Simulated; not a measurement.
# CuAsH4: results and run times by method

CuAsH4 has 6 atoms, and is taken here with a charge of −1 and with spin multiplicity 2. A run at the CCSD(T)/def2-TZVPD level (138 basis functions) finished in 72 s, on 4 threads of an Arm Neoverse V1, building on an earlier run.

Neighbour distances: Cu–As 2.37 Å, As–H 1.51 Å, Cu–H 1.51 Å. Single points, computed with an electronic-structure code. Settings: def2-TZVPD (138 functions); unrestricted. Each run used 4 threads of an Arm Neoverse V1.

| Method | Energy (hartree) | Correlation energy (hartree) | Wall time | Notes |
| --- | --- | --- | --- | --- |
| PBE-D4 | −3878.18937 | – | 16 s | no search from other starts; started from an earlier run |
| r²SCAN-D4 | −3878.74490 | – | 16 s | no search from other starts; started from an earlier run |
| PBE0-D4 | −3878.24387 | – | 35 s |  |
| CCSD(T) | −3876.12811 | −0.75296 | 72 s | 18 frozen orbitals; no search from other starts; started from an earlier run |

No ratio to PBE-D4 is drawn for r²SCAN-D4, PBE0-D4 or CCSD(T), because of different settings or a start from an earlier run. The highest filled level lies above zero in at least one run, where the extra charge is then held only by the finite basis. The T1 diagnostic reaches 0.097, so coupled cluster is less dependable here than usual.

The CCSD(T) run was launched with `dft run in.yaml --threads 4 --pin off --events-out ev --progress --plain --max-ram 3916MiB`.

Times are wall-clock times, each measured once on a host shared with other jobs, which makes it rough. The times of the program are those of a development build of December 2026. Unless noted, its times include a search for a lower state from other starts. The results hold for the settings shown, and need not be converged.
